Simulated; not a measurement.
C4H8N2Si at 3 levels of theory: results, times and hardware

C4H8N2Si (SMILES Cc1ncc([SiH3])[nH]1) has 15 atoms, and is taken here as neutral and with spin multiplicity 1. A run at the CCSD(T)/def2-SVP level (142 basis functions) took 62 s, on 2 threads of an Intel Xeon at 2.5 GHz (Skylake/Cascade Lake). Every run below took under five minutes.

Neighbour distances include: Si–C 1.86 Å, C–N 1.32 to 1.39 Å, C–C 1.39 to 1.49 Å, Si–H 1.49 to 1.50 Å. Single points, computed with an electronic-structure code. Hardware for each run: 2 threads of an Intel Xeon at 2.5 GHz (Skylake/Cascade Lake).

Method   Basis                       Energy (hartree)  Correlation energy (hartree)  Wall time  Notes
MP2      def2-TZVPP (340 functions)  −555.24634        −1.17795                      47 s       11 frozen orbitals
CCSD(T)  def2-SVP (142 functions)    −554.72734        −1.05555                      62 s       11 frozen orbitals

No ratio is drawn from the two times, since the runs differ in settings.

Another geometry was used too. Neighbour distances include: Si–C 1.86 Å, C–N 1.31 to 1.38 Å, C–C 1.38 to 1.48 Å, Si–H 1.46 to 1.47 Å. Single point, computed with an electronic-structure code. Settings: def2-SVP (142 functions); no search from other starts. r²SCAN-D4 took 8.4 s on 2 threads of an Intel Xeon at 2.5 GHz (Skylake/Cascade Lake). Result: energy −555.77248 hartree, HOMO–LUMO gap 5.14 eV.

The CCSD(T)/def2-SVP run was launched with:
    dft run input.yaml --threads 2 --pin off --max-ram 5220MiB --events-out events.jsonl --progress --plain --runs-dir runs

Each time is the wall time of a single run on a host shared with other jobs, which makes it rough. The times of the program are those of a development build of December 2026. Unless noted, its times include a search for a lower state from other starts. Results belong to these settings; their convergence is not shown here.
